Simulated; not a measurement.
The cost of calculations on C4H4CuN3S

C4H4CuN3S has 13 atoms, and is taken here as neutral and with spin multiplicity 3, which need not be its ground state. A run at the PBE0-D4/def2-TZVP level (323 basis functions) took 17 s, on 4 threads of an AMD EPYC 9B45 (Zen 5). Every run below took under a minute.

Neighbour distances include: Cu–N 1.81 Å, Cu–C 1.86 Å, C–S 1.61 Å, C–N 1.20 to 1.39 Å. Single points, computed with an electronic-structure code. Settings: def2-TZVP (323 functions); unrestricted; no search from other starts. Each one ran with 4 threads of an AMD EPYC 9B45 (Zen 5).

Method     Energy (hartree)  Wall time  Notes
PBE-D4     −2357.10110       5.5 s      started from an earlier run
r²SCAN-D4  −2357.65807       9.0 s      started from an earlier run
PBE0-D4    −2357.10141       17 s

No ratio to PBE-D4 is drawn for r²SCAN-D4 or PBE0-D4, because of different settings or a start from an earlier run.

The PBE0-D4 run was launched with:
    dft run in.yaml --threads 4 --pin off --events-out ev --progress --plain --max-ram 4787MiB

Each time is the wall time of a single run on a shared host, where other jobs can slow it. The program was a development build of December 2026, and later builds may differ in speed. The results hold for the settings shown, and need not be converged.
